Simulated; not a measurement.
# Timings for B2Si3H10: r²SCAN, CCSD(T) and more

B2Si3H10 (SMILES B[Si](B)([SiH3])[SiH3]) has 15 atoms, and is taken here as neutral and with spin multiplicity 1. A run at the CCSD(T)/def2-SVP level (132 basis functions) took 12 s, on 2 threads of an Intel Xeon Platinum 8488C (Sapphire Rapids). Every run below took under a minute.

Neighbour distances: Si–Si 2.35 to 2.39 Å, B–Si 1.99 Å, Si–H 1.49 to 1.50 Å, B–H 1.21 Å. Single points, run with an electronic-structure code. Each one ran with 2 threads of an Intel Xeon Platinum 8488C (Sapphire Rapids).

| Method | Basis | Energy (hartree) | Correlation energy (hartree) | Wall time | Notes |
| --- | --- | --- | --- | --- | --- |
| MP2 | def2-TZVPP (328 functions) | −922.54462 | −0.58509 | 11 s | 17 frozen orbitals |
| CCSD(T) | def2-SVP (132 functions) | −922.18358 | −0.58288 | 12 s | 17 frozen orbitals |

No cost ratio is given, since the runs differ in settings.

Another geometry was used too. Neighbour distances: Si–Si 2.35 to 2.37 Å, B–Si 1.95 Å, Si–H 1.46 to 1.47 Å, B–H 1.17 Å. Single point, computed with an electronic-structure code. Settings: def2-SVP (132 functions); no search from other starts. r²SCAN-D4 took 1.8 s on 2 threads of an Intel Xeon Platinum 8488C (Sapphire Rapids). Result: energy −923.66862 hartree, HOMO–LUMO gap 3.81 eV.

The CCSD(T)/def2-SVP run was launched with `dft run input.yaml --threads 2 --pin off --max-ram 5220MiB --events-out events.jsonl --progress --plain --runs-dir runs`.

Times are wall-clock times, each measured once on a shared host, where other jobs can slow it. The times of the program are those of a development build of December 2026. Unless noted, its times include a search for a lower state from other starts. Results belong to these settings; their convergence is not shown here.
